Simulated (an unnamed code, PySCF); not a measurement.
# The cost of calculations on C4H7

C4H7 (SMILES C=C([CH2-])C) has 11 atoms, and is taken here with a charge of −1 and with spin multiplicity 1. A run at the CCSD(T)/def2-SVPD level (136 basis functions) took 15 s in the unnamed code, on 2 threads of an Arm Neoverse V2.

Neighbour distances: C–C 1.40 to 1.52 Å, C–H 1.09 to 1.11 Å. Single points, computed with the unnamed code. Hardware for each run: 2 threads of an Arm Neoverse V2.
- PBE0 (def2-TZVPD, 211 functions; also forces): 3.9 s; energy −156.44302 hartree, HOMO–LUMO gap 2.77 eV
- MP2 (def2-TZVPPD, 267 functions; 4 frozen orbitals): 5.4 s; energy −156.22325 hartree, correlation energy −0.70646 hartree
- CCSD(T) (def2-SVPD, 136 functions; 4 frozen orbitals): 15 s; energy −156.02214 hartree, correlation energy −0.67347 hartree

No ratio to PBE0/def2-TZVPD is drawn for MP2/def2-TZVPPD or CCSD(T)/def2-SVPD, since the runs differ in settings. The highest filled level lies above zero in at least one run, where the extra charge is then held only by the finite basis.

Another geometry was used too. Neighbour distances: C–C 1.40 to 1.52 Å, C–H 1.09 to 1.10 Å. Single points, computed with PySCF 2.14.0 (with in-house routines). Settings: ma-def2-TZVP (182 functions); density fitting. Each run used 1 thread of an Arm Neoverse V2.
- BP86-D3(BJ): energy −156.65977 hartree, HOMO–LUMO gap 1.27 eV
- HF: energy −155.51650 hartree, HOMO–LUMO gap 5.01 eV
- B3LYP-D3(BJ): energy −156.66960 hartree, HOMO–LUMO gap 1.93 eV

The highest filled level lies above zero in at least one run, where the extra charge is then held only by the finite basis.

The CCSD(T)/def2-SVPD run was launched with `dft run input.yaml --threads 2 --pin off --max-ram 4350MiB --events-out events.jsonl --progress --plain --runs-dir runs`.

Each time is the wall time of a single run on a shared host, where other jobs can slow it. The unnamed code was a development build of December 2026, and later builds may differ in speed. Unless noted, its times include a search for a lower state from other starts. Results belong to these settings; their convergence is not shown here.
